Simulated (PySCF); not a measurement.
# How long does B3LYP take for C8H15PS?

C8H15PS (SMILES C=CCP1(=C)CCSCC1) has 25 atoms, and is taken here as neutral and with spin multiplicity 1. An NMR calculation at the B3LYP/pcSseg-1 level (259 basis functions) finished in 77 s in PySCF, on 1 thread of an Arm Neoverse V2. Every run below took under five minutes.

Neighbour distances: C–S 1.81 Å, C–P 1.67 to 1.87 Å, C–C 1.34 to 1.52 Å, C–H 1.09 to 1.11 Å. NMR calculations, run with PySCF 2.14.0 (with in-house routines). Settings: pcSseg-1 (259 functions); density fitting. Each run used 1 thread of an Arm Neoverse V2.
- B3LYP: 77 s; mean C shielding 121.7 ppm, mean H shielding 28.75 ppm, HOMO–LUMO gap 4.11 eV
- PBE0 (continuum solvent, methanol): 83 s; mean C shielding 129.3 ppm, mean H shielding 28.50 ppm, HOMO–LUMO gap 5.16 eV

No ratio is drawn from the two times, since the runs differ in settings.

Each time is the wall time of a single run on a shared host, where other jobs can slow it. The results hold for the settings shown, and need not be converged.
